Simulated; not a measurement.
# What r²SCAN and B3LYP cost for BH3F

BH3F has 5 atoms, and is taken here as neutral and with spin multiplicity 2. A geometry optimisation at the B3LYP/def2-SVP level (43 basis functions) needed 12 s, on 1 thread of an Arm Neoverse V1. Every run below took under a minute.

Neighbour distances at the start: F–H 0.93 Å, B–H 1.20 Å. No bond of normal length joins BH2 and HF, which come within 2.33 Å. Geometry optimisation, computed with an electronic-structure code. Settings: def2-SVP (43 functions); unrestricted. B3LYP took 12 s on 1 thread of an Arm Neoverse V1. Result: energy −126.28515 hartree, dipole 1.99 D.

Neighbour distances at the start: F–H 0.93 Å, B–H 1.19 Å. No bond of normal length joins BH2 and HF, which come within 2.39 Å. Geometry optimisation, computed with an electronic-structure code. Settings: 6-31G* (36 functions); unrestricted. r²SCAN-D4 took 18 s on 1 thread of an AMD EPYC 9R45 (Zen 5). Result: energy −126.37143 hartree, dipole 1.31 D.

The B3LYP/def2-SVP run was launched with `dft run input.yaml --threads 1 --pin off --max-ram 2048MiB --backend cpu --events-out ev --progress --plain --runs-dir out`.

Times are wall-clock times, each measured once on a host shared with other jobs, which makes it rough. The program was a development build of December 2026, and later builds may differ in speed. Unless noted, its times include a search for a lower state from other starts. The results hold for the settings shown, and need not be converged.
